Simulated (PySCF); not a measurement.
# The cost of calculations on C4H5BSe

C4H5BSe (SMILES Bc1ccc[se]1) has 11 atoms, and is taken here as neutral and with spin multiplicity 1. An NMR calculation at the PBE0/pcSseg-1 level (151 basis functions) needed 15 s in PySCF, on 1 thread of an Arm Neoverse V1. Every run below took under a minute.

Neighbour distances include: C–Se 1.84 to 1.89 Å, C–C 1.37 to 1.40 Å, B–C 1.52 Å, C–H 1.08 Å. NMR calculations, computed with PySCF 2.14.0 (with in-house routines). Settings: pcSseg-1 (151 functions); density fitting. Hardware for each run: 1 thread of an Arm Neoverse V1.

| Method | Mean C shielding (ppm) | Mean H shielding (ppm) | HOMO–LUMO gap (eV) | Wall time | Notes |
| --- | --- | --- | --- | --- | --- |
| B97-2 | 33.6 | 24.30 | 4.88 | 13 s |  |
| PBE0 | 30.7 | 24.08 | 5.12 | 15 s | also field gradients |

No ratio is drawn from the two times, since the runs differ in settings.

Each time is the wall time of a single run on a shared host, where other jobs can slow it. Results belong to these settings; their convergence is not shown here.
